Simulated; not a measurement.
# The cost of calculations on C2H5Sb

C2H5Sb has 8 atoms, and is taken here with a charge of −1 and with spin multiplicity 2. A run at the PBE0-D4/def2-TZVPD level (175 basis functions) needed 17 s, on 4 threads of an Intel Xeon at 2.5 GHz, building on an earlier run.

Neighbour distances: C–Sb 2.14 Å, C–C 1.33 Å, Sb–H 1.71 Å, C–H 1.09 Å. Single points, computed with an electronic-structure code. Settings: def2-TZVPD (175 functions); unrestricted; no search from other starts; core potential; started from an earlier run. Each run used 4 threads of an Intel Xeon at 2.5 GHz.

| Method | Energy (hartree) | Wall time |
| --- | --- | --- |
| PBE-D4 | −319.30695 | 11 s |
| r²SCAN-D4 | −319.45793 | 23 s |
| PBE0-D4 | −319.32395 | 17 s |

No ratio to PBE-D4 is drawn for r²SCAN-D4 or PBE0-D4, because of a start from an earlier run. The highest filled level lies above zero in at least one run, where the extra charge is then held only by the finite basis.

The PBE0-D4 run was launched with `dft run in.yaml --threads 4 --pin off --events-out ev --progress --plain --max-ram 3916MiB`.

Times are wall-clock times, each measured once on a host shared with other jobs, which makes it rough. The program was a development build of December 2026, and later builds may differ in speed. Results belong to these settings; their convergence is not shown here.
